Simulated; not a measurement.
# MnB31P32 at 2 levels of theory: results, times and hardware

The system is a supercell of composition MnB31P32 with a charge of +2 per cell. A run at the HSE06 level (64 atoms, 1×1×1 shifted k mesh) took 6.0 min, on 7 threads of an Arm Neoverse V2. Every run below took under ten minutes.

Starting cell: 64 atoms, edges of 9.040 Å, angles of 90°, 11.54 Å³ per atom. Relaxation of the atoms, computed with an electronic-structure code. Further output: populations. Settings: plane waves to 420 eV with PAW; a 1×1×1 shifted k mesh; no spin polarisation; symmetry off. PBEsol took 27 s on 7 threads of an Arm Neoverse V2. Result: no gap.

Cell: 64 atoms, edges of 9.040 Å, angles of 90°, 11.54 Å³ per atom. Its atoms' positions may differ from those above. Single point with forces, populations and analysis of states, computed with an electronic-structure code. Settings: plane waves to 420 eV with PAW; a 1×1×1 shifted k mesh; no spin polarisation; symmetry off. HSE06 took 6.0 min on 7 threads of an Arm Neoverse V2. Result: largest force 0.860 eV/Å.

At one k point in this cell, the results of HSE06 may be off. The forces show that the atoms are well away from equilibrium.

The HSE06 run was launched with `dft run in.yaml --threads 7 --pin off --max-ram 13300MiB --runs-dir r --events-out ev --progress --plain`.

Each time is the wall time of a single run on a shared host, where other jobs can slow it. The times of the program are those of a development build of December 2026. The 1×1×1 mesh is coarse, and a denser one would cost more. The results hold for the settings shown, and need not be converged.
